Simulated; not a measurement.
C2H8Si2: results and run times by method

C2H8Si2 has 12 atoms, and is taken here as neutral and with spin multiplicity 1. A run at the CCSD(T)/def2-TZVPP level (258 basis functions) finished in 73 s, on 4 threads of an Arm Neoverse V2. Every run below took under five minutes.

Neighbour distances: Si–Si 2.52 Å, Si–C 1.83 to 1.96 Å, Si–H 1.48 to 1.77 Å, C–H 1.09 Å. Single points, computed with an electronic-structure code. Hardware for each run: 4 threads of an Arm Neoverse V2.

Method      Basis                       Energy (hartree)  Correlation energy (hartree)  HOMO–LUMO gap (eV)  Dipole (D)  Wall time  Notes
LDA         def2-TZVPP (258 functions)  −656.92048        –                             3.38                –           1.1 s
BLYP-D4     def2-TZVPP (258 functions)  −659.97942        –                             3.47                –           1.8 s
B97M-V      def2-TZVPP (258 functions)  −659.88081        –                             3.87                –           7.5 s
r²SCAN-D4   def2-TZVPP (258 functions)  −659.91743        –                             3.82                2.70        4.0 s      also forces
HSE06-D4    def2-TZVPP (258 functions)  −659.66477        –                             4.48                –           2.8 s
PBE0-D4     def2-TZVPP (258 functions)  −659.68390        –                             5.24                –           2.4 s
r²SCANh-D4  def2-TZVPP (258 functions)  −659.91173        –                             4.47                –           4.2 s
B2PLYP      def2-TZVPP (258 functions)  −659.69346        –                             –                   –           4.4 s      12 frozen orbitals
MP2         def2-QZVPP (494 functions)  −658.91998        −0.64094                      –                   –           17 s       12 frozen orbitals
RPA@PBE     def2-TZVPP (258 functions)  −659.28830        −1.08207                      –                   –           4.1 s      12 frozen orbitals
CCSD(T)     def2-TZVPP (258 functions)  −658.94399        −0.68641                      –                   –           73 s       12 frozen orbitals

At the same numerical settings on the same kind of machine, B2PLYP/def2-TZVPP took about 4.0 times as long as LDA/def2-TZVPP, RPA@PBE/def2-TZVPP about 3.7 times and CCSD(T)/def2-TZVPP about 66 times. No ratio to LDA/def2-TZVPP is drawn for r²SCAN-D4/def2-TZVPP or MP2/def2-QZVPP, since the runs differ in settings.

The CCSD(T)/def2-TZVPP run was launched with:
    dft run in.yaml --threads 4 --pin off --events-out ev --progress --plain --max-ram 10444MiB

Each time is the wall time of a single run on a shared host, where other jobs can slow it. The program was a development build of December 2026, and later builds may differ in speed. Unless noted, its times include a search for a lower state from other starts. Results belong to these settings; their convergence is not shown here.
